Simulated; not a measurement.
EuSi2N2O2 at 2 levels of theory: results, times and hardware

The system is a periodic cell of composition EuSi2N2O2. A run at the r²SCAN level (28 atoms, 4×3×3 k mesh) finished in 78 s, on 8 threads of an Intel Xeon Platinum 8581C (Emerald Rapids). Every run below took under ten minutes.

Cell: 28 atoms, space group P1, edges of 7.130, 7.315 and 7.331 Å, angles of 88.8°, 84.8° and 76°, 13.20 Å³ per atom. Single points with forces, stress and field gradients, computed with an electronic-structure code. Settings: a 4×3×3 k mesh; spin-polarised. Hardware for each run: 8 threads of an Intel Xeon Platinum 8581C (Emerald Rapids).

Method  Basis                            Gap (eV)  Pressure (GPa)  Largest force (eV/Å)  Net moment (μB)  Wall time  Notes
PBEsol  PAW with unfrozen cores, 460 eV  0.23      −3.8            0.121                 28.00            6.3 min
r²SCAN  PAW (an earlier set), 500 eV     0.59      −4.2            0.523                 28.00            78 s       also populations

No cost ratio is given, since the runs differ in settings.

The r²SCAN run was launched with:
    dft run input.yaml --threads 8 --pin off --max-ram 20480MiB --backend cpu --events-out ev --progress --plain --runs-dir out

Times are wall-clock times, each measured once on a shared host, where other jobs can slow it. The program was a development build of December 2026, and later builds may differ in speed. With spin, its times can include a search for a lower state. Gaps are read on the k mesh, which can miss the band edges. Some runs may not have reached the lowest state. Results belong to these settings; their convergence is not shown here.
